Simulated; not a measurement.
# How long does PBE0 take for Hf2S3?

Hf2S3 has 5 atoms, and is taken here with a charge of −1 and with spin multiplicity 2. A run at the PBE0-D4/def2-TZVPD level (224 basis functions) finished in 21 s, on 4 threads of an Arm Neoverse V1. Every run below took under a minute.

Neighbour distances: Hf–Hf 2.55 Å, Hf–S 2.44 Å. Single points, computed with an electronic-structure code. Settings: def2-TZVPD (224 functions); unrestricted; no search from other starts; core potential. Each one ran with 4 threads of an Arm Neoverse V1.

| Method | Energy (hartree) | Wall time | Notes |
| --- | --- | --- | --- |
| PBE-D4 | −1290.44946 | 11 s | started from an earlier run |
| r²SCAN-D4 | −1290.87091 | 22 s | started from an earlier run |
| PBE0-D4 | −1290.46634 | 21 s |  |

No ratio to PBE-D4 is drawn for r²SCAN-D4 or PBE0-D4, because of different settings or a start from an earlier run. The highest filled level lies above zero in at least one run, where the extra charge is then held only by the finite basis. ⟨S²⟩ of the unrestricted determinant reaches 1.10, against 0.75 for a pure spin state.

The PBE0-D4 run was launched with `dft run in.yaml --threads 4 --pin off --events-out ev --progress --plain --max-ram 4787MiB`.

Times are wall-clock times, each measured once on a shared host, where other jobs can slow it. The program was a development build of December 2026, and later builds may differ in speed. Results belong to these settings; their convergence is not shown here.
